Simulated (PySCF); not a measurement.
# CeB4H16: results and run times by method

CeB4H16 has 21 atoms, and is taken here as neutral and with spin multiplicity 1. A run at the B3LYP level (214 basis functions) took 20 s in PySCF, on 4 threads of an Arm Neoverse V2, building on an earlier run.

Neighbour distances: Ce–B 2.52 to 2.53 Å, Ce–H 2.31 to 2.32 Å, B–H 1.21 to 1.27 Å. Single points with forces, computed with PySCF 2.14.0. Settings: Ce def2-SVP with ECP28, B def2-SVP, H def2-SVP (214 functions); density fitting; started from an earlier run. Each one ran with 4 threads of an Arm Neoverse V2.

| Method | Energy (hartree) | HOMO–LUMO gap (eV) | Dipole (D) | Wall time |
| --- | --- | --- | --- | --- |
| BLYP | −583.79765 | 2.05 | 0.34 | 20 s |
| B3LYP | −584.08325 | 4.04 | 0.35 | 20 s |
| PBE0 | −583.76823 | 4.57 | 0.36 | 21 s |
| TPSSh | −583.90000 | 3.30 | 0.38 | 33 s |

No ratio to BLYP is drawn for B3LYP, PBE0 or TPSSh, because of a start from an earlier run.

The B3LYP run was launched with `OMP_NUM_THREADS=4 python run.py`.

Times are wall-clock times, each measured once on a host shared with other jobs, which makes it rough. Results belong to these settings; their convergence is not shown here.
